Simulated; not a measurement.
# The cost of calculations on InSi2NH6ClF

InSi2NH6ClF has 12 atoms, and is taken here with a charge of +1 and with spin multiplicity 2. A run at the CCSD(T)/def2-TZVPP level (322 basis functions) needed 49 s, on one NVIDIA H100 GPU and 2 threads of an AMD EPYC 7R13 (Zen 3).

Neighbour distances include: In–Cl 2.29 Å, In–F 1.94 Å, In–N 2.01 Å, Si–N 1.74 Å. Single points, computed with an electronic-structure code. Settings: unrestricted; core potential. Hardware for each run: one NVIDIA H100 GPU and 2 threads of an AMD EPYC 7R13 (Zen 3).

| Method | Basis | Energy (hartree) | Correlation energy (hartree) | Wall time | Notes |
| --- | --- | --- | --- | --- | --- |
| PBE-D4 | def2-TZVPP (322 functions) | −1386.75684 | – | 8.5 s |  |
| r²SCAN-D4 | def2-TZVPP (322 functions) | −1387.32230 | – | 9.0 s |  |
| B3LYP-D4 | def2-TZVPP (322 functions) | −1387.54278 | – | 6.0 s |  |
| PBE0-D4 | def2-TZVPP (322 functions) | −1386.84462 | – | 8.5 s |  |
| ωB97M-V | def2-TZVPP (322 functions) | −1387.22062 | – | 7.0 s |  |
| B2PLYP | def2-TZVPP (322 functions) | −1386.71053 | – | 7.5 s | 21 frozen orbitals |
| MP2 | def2-QZVPP (586 functions) | −1385.30438 | −1.38608 | 17 s | 21 frozen orbitals |
| CCSD(T) | def2-TZVPP (322 functions) | −1385.10592 | −1.22924 | 49 s | 21 frozen orbitals |

No ratio to PBE-D4/def2-TZVPP is drawn for the higher levels, because of different settings or searches for a lower state. A busy host probably lengthened several of these runs.

The CCSD(T)/def2-TZVPP run was launched with `dft run in.yaml --threads 2 --pin off --events-out ev --progress --plain --max-ram 22528MiB --backend cuda --devices 0, --max-vram 18GiB`.

Each time is the wall time of a single run on a shared host, where other jobs can slow it. Other jobs may have used the GPU too. The program was a development build of December 2026, and later builds may differ in speed. Unless noted, its times include a search for a lower state from other starts. Results belong to these settings; their convergence is not shown here.
